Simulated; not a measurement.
# C5H5BO: results and run times by method

C5H5BO (SMILES O=CC1=CC=CB1) has 12 atoms, and is taken here as neutral and with spin multiplicity 1. A run at the CCSD(T)/def2-SVP level (123 basis functions) finished in 31 s, on 2 threads of an Arm Neoverse V1.

Neighbour distances include: C–O 1.21 Å, C–C 1.35 to 1.50 Å, B–C 1.59 Å, C–H 1.09 to 1.12 Å. Single points, run with an electronic-structure code. Each run used 2 threads of an Arm Neoverse V1.
- MP2 (def2-TZVPP, 287 functions; 7 frozen orbitals): 15 s; energy −292.93532 hartree, correlation energy −1.08930 hartree
- CCSD(T) (def2-SVP, 123 functions; 7 frozen orbitals): 31 s; energy −292.49609 hartree, correlation energy −0.97839 hartree

No ratio is drawn from the two times, since the runs differ in settings.

Another geometry was used too. Neighbour distances include: C–O 1.21 Å, C–C 1.34 to 1.47 Å, B–C 1.58 Å, C–H 1.08 to 1.11 Å. Single point, computed with an electronic-structure code. Settings: def2-SVP (123 functions); no search from other starts. r²SCAN-D4 took 2.7 s on 2 threads of an Arm Neoverse V1. Result: energy −293.14655 hartree, HOMO–LUMO gap 1.27 eV.

The CCSD(T)/def2-SVP run was launched with `dft run input.yaml --threads 2 --pin off --max-ram 5220MiB --events-out events.jsonl --progress --plain --runs-dir runs`.

Each time is the wall time of a single run on a shared host, where other jobs can slow it. The program was a development build of December 2026, and later builds may differ in speed. Unless noted, its times include a search for a lower state from other starts. The results hold for the settings shown, and need not be converged.
